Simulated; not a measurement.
# How long does HSE06 take for Ge7Si9?

The system is a periodic cell of composition Ge7Si9. A run at the HSE06+SOC level (128 atoms, 1×1×1 k mesh) needed 21 min, on one NVIDIA GB200 GPU and 8 threads of an Arm Neoverse V2.

Cell: 128 atoms, space group P1, edges of 15.643 Å, angles of 60°, 21.15 Å³ per atom. Single point with forces, populations and analysis of states, run with an electronic-structure code. Settings: plane waves to 420 eV with PAW; a 1×1×1 k mesh; noncollinear spin. HSE06+SOC took 21 min on one NVIDIA GB200 GPU and 8 threads of an Arm Neoverse V2. Result: gap 1.06 eV, largest force 0.112 eV/Å.

Starting cell: 128 atoms, space group P1, edges of 15.668 Å, angles of 60°, 21.25 Å³ per atom. Relaxation of the atoms and part of the cell, computed with an electronic-structure code. Further output: populations. Settings: plane waves to 420 eV with PAW; a 1×1×1 shifted k mesh; no spin polarisation. PBEsol took 7.1 s on one NVIDIA GB200 GPU and 8 threads of an Arm Neoverse V2. Result: relaxed volume 21.15 Å³/atom, gap 0.81 eV.

The HSE06+SOC run was launched with `dft run in.yaml --threads 8 --pin off --max-ram 118750MiB --runs-dir r --events-out ev --progress --plain --backend cuda --devices 0, --max-vram 170GiB`.

Times are wall-clock times, each measured once on a shared host, where other jobs can slow it. Other jobs may have used the GPU too. The times of the program are those of a development build of December 2026. With spin, its times can include a search for a lower state. Gaps are read on the k mesh, which can miss the band edges. The results hold for the settings shown, and need not be converged.
